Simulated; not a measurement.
# CH3BIN at 11 levels of theory: results, times and hardware

CH3BIN (SMILES C=NBI) has 7 atoms, and is taken here as neutral and with spin multiplicity 1. A run at the CCSD(T)/def2-TZVPP level (185 basis functions) finished in 1.9 min, on 2 threads of an Arm Neoverse V1. Every run below took under five minutes.

Neighbour distances include: B–I 2.15 Å, C–N 1.24 Å, B–N 1.35 Å, C–H 1.09 Å. Single points, computed with an electronic-structure code. Settings: core potential. Each run used 2 threads of an Arm Neoverse V1.

| Method | Basis | Energy (hartree) | Correlation energy (hartree) | HOMO–LUMO gap (eV) | Dipole (D) | Wall time | Notes |
| --- | --- | --- | --- | --- | --- | --- | --- |
| BLYP-D4 | def2-TZVPP (185 functions) | −417.21044 | – | 3.39 | – | 2.6 s |  |
| revPBE-D4 | def2-TZVPP (185 functions) | −417.31872 | – | 3.45 | – | 2.2 s |  |
| B97M-V | def2-TZVPP (185 functions) | −417.28036 | – | 4.01 | – | 12 s |  |
| r²SCAN-D4 | def2-TZVPP (185 functions) | −417.33919 | – | 3.87 | 3.26 | 5.5 s | also forces |
| HSE06-D4 | def2-TZVPP (185 functions) | −417.15410 | – | 4.79 | – | 3.5 s |  |
| PBE0-D4 | def2-TZVPP (185 functions) | −417.16260 | – | 5.56 | – | 3.2 s |  |
| r²SCANh-D4 | def2-TZVPP (185 functions) | −417.32255 | – | 4.66 | – | 6.0 s |  |
| PBE-QIDH | def2-TZVPP (185 functions) | −416.98330 | – | – | – | 6.5 s | 7 frozen orbitals |
| MP2 | def2-QZVPP (343 functions) | −416.64511 | −1.15469 | – | – | 18 s | 7 frozen orbitals |
| RPA@PBE | def2-TZVPP (185 functions) | −416.80558 | −1.36507 | – | – | 7.0 s | 7 frozen orbitals |
| CCSD(T) | def2-TZVPP (185 functions) | −416.46048 | −0.97662 | – | – | 1.9 min | 7 frozen orbitals |

At the same numerical settings on the same kind of machine, PBE-QIDH/def2-TZVPP took about 2.5 times as long as BLYP-D4/def2-TZVPP, RPA@PBE/def2-TZVPP about 2.7 times and CCSD(T)/def2-TZVPP about 46 times. No ratio to BLYP-D4/def2-TZVPP is drawn for r²SCAN-D4/def2-TZVPP or MP2/def2-QZVPP, since the runs differ in settings.

The CCSD(T)/def2-TZVPP run was launched with `dft run in.yaml --threads 2 --pin off --events-out ev --progress --plain --max-ram 4352MiB`.

Each time is the wall time of a single run on a shared host, where other jobs can slow it. The program was a development build of December 2026, and later builds may differ in speed. Unless noted, its times include a search for a lower state from other starts. The results hold for the settings shown, and need not be converged.
